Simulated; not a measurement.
# C3NiO3: results and run times by method

C3NiO3 (SMILES O=[C]=[Ni+](=[C]=O)=[C]=O) has 7 atoms, and is taken here with a charge of +1 and with spin multiplicity 2. A run at the PBE0-D4/def2-SVP level (115 basis functions) finished in 17 s, on 4 threads of an Intel Xeon at 2.5 GHz (Skylake/Cascade Lake).

Neighbour distances: Ni–C 1.95 Å, C–O 1.12 Å. Single points, computed with an electronic-structure code. Settings: unrestricted. Hardware for each run: 4 threads of an Intel Xeon at 2.5 GHz (Skylake/Cascade Lake).

| Method | Basis | Energy (hartree) | Wall time | Notes |
| --- | --- | --- | --- | --- |
| LDA | def2-TZVPP | −1842.94714 | 2.5 min |  |
| PBE-D4 | def2-TZVPP | −1847.64774 | 3.3 min |  |
| r²SCAN-D4 | def2-TZVPP | −1848.05843 | 90 s |  |
| B3LYP-D4 | def2-TZVPP | −1848.28772 | 7.9 min |  |
| PBE0-D4 | def2-SVP (115 functions) | −1847.00572 | 17 s |  |
| ωB97M-V | def2-TZVPP | −1848.08150 | 13 min |  |
| B2PLYP | def2-TZVPP | −1847.85548 | 1.8 min | 11 frozen orbitals |

No ratio to PBE-D4/def2-TZVPP is drawn for the higher levels, because of different settings or searches for a lower state.

Another geometry was used too. Neighbour distances: Ni–C 1.80 Å, C–O 1.13 Å. Single point, computed with an electronic-structure code. Settings: def2-TZVPP; unrestricted. RPA@HF (11 frozen orbitals) took 1.8 min on 4 threads of an Arm Neoverse V1. Result: energy −1846.90801 hartree, correlation energy −1.99188 hartree.

The PBE0-D4/def2-SVP run was launched with `dft run input.yaml --threads 4 --pin off --max-ram 10240MiB --backend cpu --events-out ev --progress --plain --runs-dir out`.

Times are wall-clock times, each measured once on a shared host, where other jobs can slow it. The times of the program are those of a development build of December 2026. Unless noted, its times include a search for a lower state from other starts. Results belong to these settings; their convergence is not shown here.
